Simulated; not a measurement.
# C4H6Zn at 2 levels of theory: results, times and hardware

C4H6Zn (SMILES C1=C[CH2][Zn][CH2]1) has 11 atoms, and is taken here as neutral and with spin multiplicity 1. A run at the r²SCAN-D4/def2-SVP level (117 basis functions) took 7.5 s, on 2 threads of an AMD EPYC (Zen 3). Every run below took under a minute.

Neighbour distances: Zn–C 2.30 Å, C–C 1.38 to 1.40 Å, C–H 1.08 Å. Single points, computed with an electronic-structure code. Hardware for each run: 2 threads of an AMD EPYC (Zen 3).

| Method | Basis | Energy (hartree) | Wall time | Notes |
| --- | --- | --- | --- | --- |
| r²SCAN-D4 | def2-SVP (117 functions) | −1934.88023 | 7.5 s | no search from other starts |
| HF | STO-3G (44 functions) | −1910.24500 | 14 s |  |

No cost ratio is given, since the runs differ in settings.

The r²SCAN-D4/def2-SVP run was launched with `dft run input.yaml --threads 2 --pin off --max-ram 4350MiB --events-out events.jsonl --progress --plain --runs-dir runs`.

Times are wall-clock times, each measured once on a shared host, where other jobs can slow it. The times of the program are those of a development build of December 2026. Unless noted, its times include a search for a lower state from other starts. Results belong to these settings; their convergence is not shown here.
